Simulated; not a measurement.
# Timings for GaH2SO2F: HF and r²SCAN

GaH2SO2F (SMILES O[SH](F)[O][Ga]) has 7 atoms, and is taken here as neutral and with spin multiplicity 1. A run at the r²SCAN-D4/def2-SVP level (102 basis functions) needed 6.0 s, on 1 thread of an Intel Xeon at 2.5 GHz (Skylake/Cascade Lake). Every run below took under ten seconds.

Neighbour distances include: Ga–O 1.88 Å, S–F 1.84 Å, S–O 1.58 to 1.68 Å, S–H 1.41 Å. Single points, computed with an electronic-structure code. Each one ran with 1 thread of an Intel Xeon at 2.5 GHz (Skylake/Cascade Lake).

| Method | Basis | Energy (hartree) | Wall time | Notes |
| --- | --- | --- | --- | --- |
| r²SCAN-D4 | def2-SVP (102 functions) | −2573.77343 | 6.0 s | no search from other starts |
| HF | STO-3G (44 functions) | −2540.61237 | 7.8 s |  |

No ratio is drawn from the two times, since the runs differ in settings.

The r²SCAN-D4/def2-SVP run was launched with `dft run input.yaml --threads 1 --pin off --max-ram 2610MiB --events-out events.jsonl --progress --plain --runs-dir runs`.

Each time is the wall time of a single run on a host shared with other jobs, which makes it rough. The times of the program are those of a development build of December 2026. Unless noted, its times include a search for a lower state from other starts. The results hold for the settings shown, and need not be converged.
